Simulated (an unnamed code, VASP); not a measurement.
# What HSE06 cost for Si27C27O

The system is a supercell of composition Si27C27O with a charge of −1 per cell. A run at the HSE06 level (55 atoms, 1×1×1 shifted k mesh) needed 60 s in the unnamed code, on 8 threads of an Intel Xeon 6975P-C (Granite Rapids), building on an earlier run.

Cell: 55 atoms, edges of 9.291 Å, angles of 60°, 10.31 Å³ per atom. Single points with forces, computed with the unnamed code. Settings: spin-polarised; total moment held. Hardware for each run: 8 threads of an Intel Xeon 6975P-C (Granite Rapids).

| Method | Basis | k mesh | Gap (eV) | Largest force (eV/Å) | Net moment (μB) | Wall time | Notes |
| --- | --- | --- | --- | --- | --- | --- | --- |
| r²SCAN | PAW (an earlier set), 500 eV | 2×2×2 shifted | none | 0.352 | 1.00 | 23 s |  |
| HSE06 | PAW (an earlier set), 420 eV | 1×1×1 shifted | 0.59 | 0.642 | 1.00 | 60 s | started from an earlier run; also populations, field gradients and analysis of states |

No cost ratio is given, since the runs differ in settings. At one k point in this cell, the results of HSE06 may be off.

Another structure of this composition: 55 atoms, edges of 9.245 Å, angles of 60°, 10.16 Å³ per atom. Single point with forces, stress and populations, computed with VASP 6.6.1. Settings: plane waves to 520 eV with PAW (C, O, Si); a 2×2×2 k mesh; spin-polarised. PBE result: no gap, largest force 0.529 eV/Å.

The forces show that the atoms are well away from equilibrium.

The HSE06 run was launched with `dft run input.yaml --threads 8 --pin off --max-ram 18841MiB --backend cpu --events-out ev --progress --plain --runs-dir out`.

Each time is the wall time of a single run on a host shared with other jobs, which makes it rough. The unnamed code was a development build of December 2026, and later builds may differ in speed. With spin, its times can include a search for a lower state. Gaps lie between the cell's highest filled and lowest empty level on the k mesh. The 1×1×1 mesh is coarse, and a denser one would cost more. Results belong to these settings; their convergence is not shown here.
